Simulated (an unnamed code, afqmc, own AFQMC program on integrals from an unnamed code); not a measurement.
# How long does CCSD(T) take for NiH2O?

NiH2O has 4 atoms, and is taken here with a charge of +1 and with spin multiplicity 2. A run at the CCSD(T)/def2-QZVPP level (217 basis functions) finished in 2.2 min in the unnamed code, on one NVIDIA H100 GPU and 1 thread of an AMD EPYC 7R13 (Zen 3).

Neighbour distances: Ni–O 2.15 Å, O–H 0.96 Å. Single points, run with the unnamed code. Settings: unrestricted.

| Method | Basis | Energy (hartree) | Correlation energy (hartree) | Wall time | Hardware | Notes |
| --- | --- | --- | --- | --- | --- | --- |
| PBE | def2-TZVP (88 functions) | −1584.19149 | – | 21 s | 1 thread, AMD EPYC 7R13 (Zen 3) |  |
| r²SCAN | def2-TZVP (88 functions) | −1584.45571 | – | 39 s | 1 thread, AMD EPYC 7R13 (Zen 3) |  |
| B3LYP | def2-TZVP (88 functions) | −1584.56829 | – | 14 s | 1 thread, AMD EPYC 7R13 (Zen 3) |  |
| PBE0 | def2-TZVP (88 functions) | −1584.20306 | – | 12 s | 1 thread, AMD EPYC 7R13 (Zen 3) |  |
| ωB97M-V | def2-TZVP (88 functions) | −1584.41629 | – | 43 s | 1 thread, AMD EPYC 7R13 (Zen 3) |  |
| B2PLYP | def2-TZVP (88 functions) | −1584.17541 | – | 24 s | 1 thread, AMD EPYC 7R13 (Zen 3) | 10 frozen orbitals |
| CCSD(T) | def2-TZVPP (123 functions) | −1583.30140 | −0.62007 | 94 s | 1 × NVIDIA H100 + 1 thread, AMD EPYC 7R13 (Zen 3) | 10 frozen orbitals |
| CCSD(T) | def2-QZVPP (217 functions) | −1583.37862 | −0.66155 | 2.2 min | 1 × NVIDIA H100 + 1 thread, AMD EPYC 7R13 (Zen 3) | 10 frozen orbitals |
| CCSDT(Q) | def2-SVP (55 functions) | −1582.80493 | −0.43866 | 89 s | 1 × NVIDIA H100 + 1 thread, AMD EPYC 7R13 (Zen 3) | 10 frozen orbitals |

No ratio to PBE/def2-TZVP is drawn for the higher levels, because of different hardware or settings or searches for a lower state.

The geometry is the same as above. Single point, computed with afqmc (an in-house AFQMC program). Settings: def2-SVP (55 functions); unrestricted; 17 correlated electrons; integrals made beforehand. AFQMC/CISD (phaseless, with the CISD trial state; statistical error 0.20 millihartree) result: energy −1582.80587 hartree.

The CCSD(T)/def2-QZVPP run was launched with `dft run in.yaml --threads 1 --pin off --events-out ev --progress --plain --max-ram 16896MiB --backend cuda --devices 0, --max-vram 18GiB`.

Times are wall-clock times, each measured once on a host shared with other jobs, which makes it rough. Other jobs may have used the GPU too. The times of the unnamed code are those of a development build of December 2026. Unless noted, its times include a search for a lower state from other starts. Results belong to these settings; their convergence is not shown here.
